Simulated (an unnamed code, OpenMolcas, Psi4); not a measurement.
# What PBE and BCCD(T) cost for CHClInNO

CHClInNO (SMILES O=C=[N][InH][Cl]) has 6 atoms, and is taken here as neutral and with spin multiplicity 3, which need not be its ground state. A run at the BCCD(T)/def2-SVP level (91 basis functions) took 9.2 min in the unnamed code, on 1 thread of an Arm Neoverse V1.

Neighbour distances include: In–Cl 2.32 Å, In–N 2.02 Å, C–O 1.17 Å, C–N 1.21 Å. Single points, computed with the unnamed code. Settings: def2-SVP (91 functions); unrestricted; core potential. Each run used 1 thread of an Arm Neoverse V1.

| Method | Energy (hartree) | Correlation energy (hartree) | Wall time | Notes |
| --- | --- | --- | --- | --- |
| PBE | −818.26079 | – | 1.8 min |  |
| revPBE | −818.55033 | – | 1.8 min |  |
| HF | −816.07727 | – | 87 s |  |
| B3LYP | −818.69254 | – | 2.9 min |  |
| HSE06 | −818.25912 | – | 1.9 min |  |
| PBE0 | −818.27461 | – | 1.7 min |  |
| PBE-QIDH | −817.80716 | – | 2.1 min | 12 frozen orbitals |
| MP2 | −816.70509 | −0.62782 | 2.2 min | 12 frozen orbitals |
| RPA@PBE | −817.07308 | −1.10323 | 2.8 min | 12 frozen orbitals |
| BCCD(T) | −816.77476 | −0.69749 | 9.2 min | 12 frozen orbitals |

No ratio to PBE is drawn for the higher levels, because of different settings or searches for a lower state. MP2 gives 90 % of the correlation energy of BCCD(T).

The geometry is the same as above. Single points, computed with Psi4 1.11. Settings: def2-SVP (91 functions); unrestricted; core potential. Each one ran with 1 thread of an Intel Xeon 6975P-C (Granite Rapids).

| Method | Energy (hartree) | Correlation energy (hartree) | Dipole (D) | Notes |
| --- | --- | --- | --- | --- |
| revPBE | −818.54817 | – | 0.67 | also forces |
| r²SCAN | −409.61459 | – | 206.50 |  |
| HF | −816.04136 | – | 6.82 |  |
| HSE06 | −818.30419 | – | 0.91 | also forces |
| DSD-PBEP86 | −817.45869 | – | – | 12 frozen orbitals; density fitting for correlation |
| MP2 | −816.70250 | −0.66114 | – | 12 frozen orbitals |
| MP3 | −816.70515 | −0.66402 | – | 12 frozen orbitals |

The geometry is the same as above. Single points, computed with OpenMolcas 26.06. Settings: def2-SVP (91 functions); unrestricted; core potential. Hardware for each run: 1 thread of an AMD EPYC 7R43 (Zen 3).

| Method | Energy (hartree) | Dipole (D) |
| --- | --- | --- |
| PBE | −818.26079 | 0.75 |
| r²SCAN | −818.58015 | 1.18 |
| HF | −816.07727 | 6.63 |
| PBE0 | −818.27442 | 2.26 |

The BCCD(T) run was launched with `dft run job.yaml --threads 1 --pin off --max-ram 3480MiB --events-out events.jsonl --progress --plain --runs-dir runs`.

Each time is the wall time of a single run on a host shared with other jobs, which makes it rough. The times of the unnamed code are those of a development build of December 2026. Unless noted, its times include a search for a lower state from other starts. Results belong to these settings; their convergence is not shown here.
